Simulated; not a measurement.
# The cost of calculations on SrCd2As2

The system is a crystal of composition SrCd2As2. A run at the HSE06 level (5 atoms, 6×6×2 k mesh) took 2.2 min, on 4 threads of an Intel Xeon at 2.5 GHz (Skylake/Cascade Lake). Every run below took under five minutes.

Cell: 5 atoms, space group P-3m1, edges of 4.478, 4.478 and 7.448 Å, angles of 90°, 90° and 120°, 25.87 Å³ per atom. Single points with forces and stress, computed with an electronic-structure code. Settings: no spin polarisation.
- PBE (plane waves to 420 eV with PAW; 6×6×2 mesh): 5.2 s on 4 threads of an Intel Xeon at 2.5 GHz (Skylake/Cascade Lake); gap 0.18 eV, pressure 1.2 GPa, largest force 0.143 eV/Å
- r²SCAN (plane waves to 500 eV with PAW; 6×6×4 mesh; also bands on a path and fields on a grid): 6.3 s on 4 threads of an Arm Neoverse V2; gap 0.67 eV, pressure 0.0 GPa, largest force 0.001 eV/Å
- HSE06 (plane waves to 420 eV with PAW; 6×6×2 mesh): 2.2 min on 4 threads of an Intel Xeon at 2.5 GHz (Skylake/Cascade Lake); gap 0.87 eV, pressure 0.1 GPa, largest force 0.010 eV/Å
- PBE0 (plane waves to 420 eV with PAW; 6×6×2 mesh; also bands on a path): 75 s on 4 threads of an Arm Neoverse V2; gap 1.43 eV, pressure 0.0 GPa, largest force 0.004 eV/Å

No ratio to PBE is drawn for r²SCAN, HSE06 or PBE0, because of different hardware or settings or possibly different loads on the hosts. From PBE to HSE06 the gap goes from 0.18 to 0.87 eV.

Starting cell: 5 atoms, space group P-3m1, edges of 4.516, 4.516 and 7.481 Å, angles of 90°, 90° and 120°, 26.43 Å³ per atom. Relaxations of cell and atoms, run with an electronic-structure code. Settings: a 6×6×4 k mesh; no spin polarisation. Hardware for each run: 4 threads of an Arm Neoverse V2.
- PBEsol (plane waves to 420 eV with PAW): 10 s; relaxed volume 24.98 Å³/atom, gap 0.19 eV
- r²SCAN (plane waves to 500 eV with PAW): 21 s; relaxed volume 25.87 Å³/atom, gap 0.67 eV

No cost ratio is given, since the runs differ in settings.

The HSE06 run was launched with `dft run input.yaml --threads 4 --pin off --max-ram 4608MiB --backend cpu --events-out ev --progress --plain --runs-dir out`.

Each time is the wall time of a single run on a host shared with other jobs, which makes it rough. The program was a development build of December 2026, and later builds may differ in speed. Gaps are read on the k mesh, which can miss the band edges. The results hold for the settings shown, and need not be converged.
